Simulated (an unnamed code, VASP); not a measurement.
# The cost of calculations on Rb3RhF6

The system is a periodic cell of composition Rb3RhF6. A relaxation of cell and atoms at the r²SCAN+rVV10 level (10 atoms, 4×4×4 k mesh) needed 63 s in the unnamed code, on 4 threads of an Arm Neoverse V2.

Starting cell: 10 atoms, edges of 6.591, 6.591 and 6.804 Å, angles of 90.1°, 90.1° and 120.1°, 25.57 Å³ per atom. Relaxation of cell and atoms, run with the unnamed code. Settings: plane waves to 500 eV with PAW; a 4×4×4 k mesh; no spin polarisation. r²SCAN+rVV10 took 63 s on 4 threads of an Arm Neoverse V2. Result: relaxed volume 25.54 Å³/atom, gap 2.85 eV.

The cell is the same as at the start above. Single point with forces and stress, computed with VASP 6.6.1. Settings: plane waves to 600 eV with PAW (F, Rb_sv, Rh_pv); a 4×4×4 k mesh; no spin polarisation; PBEsol. Result: gap 2.21 eV, pressure 0.0 GPa, largest force 0.034 eV/Å.

The r²SCAN+rVV10 run was launched with `dft run input.yaml --threads 4 --pin off --max-ram 4608MiB --backend cpu --events-out ev --progress --plain --runs-dir out`.

Each time is the wall time of a single run on a shared host, where other jobs can slow it. The unnamed code was a development build of December 2026, and later builds may differ in speed. Gaps are read on the k mesh, which can miss the band edges. The results hold for the settings shown, and need not be converged.
